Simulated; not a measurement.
# How long does CCSDT(Q) take for TiH2?

TiH2 has 3 atoms, and is taken here with a charge of +1 and with spin multiplicity 2. A run at the CCSDT(Q)/def2-TZVPP level (92 basis functions) needed 5.5 min, on 1 thread of an Arm Neoverse V1. Every run below took under ten minutes.

Neighbour distances: Ti–H 1.85 Å. Single points, run with an electronic-structure code.

| Method | Basis | Energy (hartree) | Correlation energy (hartree) | Wall time | Hardware | Notes |
| --- | --- | --- | --- | --- | --- | --- |
| PBE | def2-TZVPP (92 functions) | −849.98587 | – | 45 s | 1 thread, Arm Neoverse V1 | unrestricted |
| B97M-V | def2-TZVPP (92 functions) | −850.00765 | – | 5.9 min | 1 thread, Arm Neoverse V1 | unrestricted |
| r²SCAN | def2-TZVPP (92 functions) | −850.18674 | – | 6.5 min | 1 thread, Arm Neoverse V1 | unrestricted |
| HF | def2-TZVPP (92 functions) | −849.23036 | – | 23 s | 1 thread, Arm Neoverse V1 | unrestricted |
| B3LYP | def2-TZVPP (92 functions) | −850.24248 | – | 3.0 min | 1 thread, Arm Neoverse V1 | unrestricted |
| PBE0 | def2-TZVPP (92 functions) | −850.01663 | – | 2.5 min | 1 thread, Arm Neoverse V1 | unrestricted |
| ωB97M-V | def2-TZVPP (92 functions) | −850.15079 | – | 49 s | 1 thread, Arm Neoverse V1 | unrestricted |
| B2PLYP | def2-TZVPP (92 functions) | −849.96550 | – | 1.7 min | 1 thread, Arm Neoverse V1 | 9 frozen orbitals; unrestricted |
| RPA@PBE | def2-TZVPP (92 functions) | −849.40318 | −0.22650 | 73 s | 1 thread, Arm Neoverse V1 | 9 frozen orbitals; unrestricted |
| CCSD(T) | def2-TZVPP (92 functions) | −849.31570 | −0.09098 | 2.0 min | 1 thread, Arm Neoverse V1 | 9 frozen orbitals; unrestricted |
| CCSD(T) | def2-QZVPP (153 functions) | −849.33561 | −0.09404 | 37 s | 1 × NVIDIA H100 + 2 threads, AMD EPYC 7R13 (Zen 3) | 9 frozen orbitals; unrestricted |
| CCSDT(Q) | def2-TZVPP (92 functions) | −849.31656 | −0.09184 | 5.5 min | 1 thread, Arm Neoverse V1 | 9 frozen orbitals; unrestricted |
| CCSDTQ | def2-TZVP (57 functions) | −849.29984 | −0.08165 | 22 s | 1 × NVIDIA H100 + 2 threads, AMD EPYC 7R13 (Zen 3) | 9 frozen orbitals; restricted open-shell |
| full CI | def2-TZVP (57 functions) | −849.29985 | – | 15 s | 1 × NVIDIA H100 + 2 threads, AMD EPYC 7R13 (Zen 3) | 9 frozen orbitals; restricted open-shell |

No ratio to PBE/def2-TZVPP is drawn for the higher levels, because of different hardware or settings or searches for a lower state. Some correlated runs don't start from the lowest Hartree–Fock determinant. ⟨S²⟩ of the unrestricted determinant reaches 1.87, against 0.75 for a pure spin state. CCSDT(Q)/def2-TZVPP lies 0.86 millihartree below CCSD(T)/def2-TZVPP.

The CCSDT(Q)/def2-TZVPP run was launched with `dft run in.yaml --threads 1 --pin off --events-out ev --progress --plain --max-ram 2393MiB`.

Each time is the wall time of a single run on a shared host, where other jobs can slow it. Other jobs may have used the GPU too. The program was a development build of December 2026, and later builds may differ in speed. Unless noted, its times include a search for a lower state from other starts. Results belong to these settings; their convergence is not shown here.
